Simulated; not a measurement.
# C3Si at 5 levels of theory: results, times and hardware

C3Si has 4 atoms, and is taken here as neutral and with spin multiplicity 1. A run at the PBE0-D4/def2-TZVP level (130 basis functions) finished in 1.6 s, on 4 threads of an Arm Neoverse V2, building on an earlier run.

Neighbour distances: Si–C 1.74 to 1.76 Å, C–C 1.29 Å. Single points, run with an electronic-structure code. Settings: def2-TZVP (130 functions); no search from other starts; started from an earlier run. Hardware for each run: 4 threads of an Arm Neoverse V2.
- PBE-D4 (also forces): 0.70 s; energy −403.17551 hartree, dipole 1.73 D
- r²SCAN-D4: 1.4 s; energy −403.35585 hartree, HOMO–LUMO gap 0.09 eV
- BHLYP-D4: 1.6 s; energy −403.37011 hartree, HOMO–LUMO gap 3.82 eV
- PBE0-D4: 1.6 s; energy −403.17546 hartree, HOMO–LUMO gap 1.77 eV
- r²SCANh-D4: 1.5 s; energy −403.33821 hartree, HOMO–LUMO gap 0.82 eV

No ratio to PBE-D4 is drawn for the higher levels, since the runs differ in settings.

The PBE0-D4 run was launched with `dft run in.yaml --threads 4 --pin off --events-out ev --progress --plain --max-ram 3916MiB`.

Times are wall-clock times, each measured once on a shared host, where other jobs can slow it. The program was a development build of December 2026, and later builds may differ in speed. The results hold for the settings shown, and need not be converged.
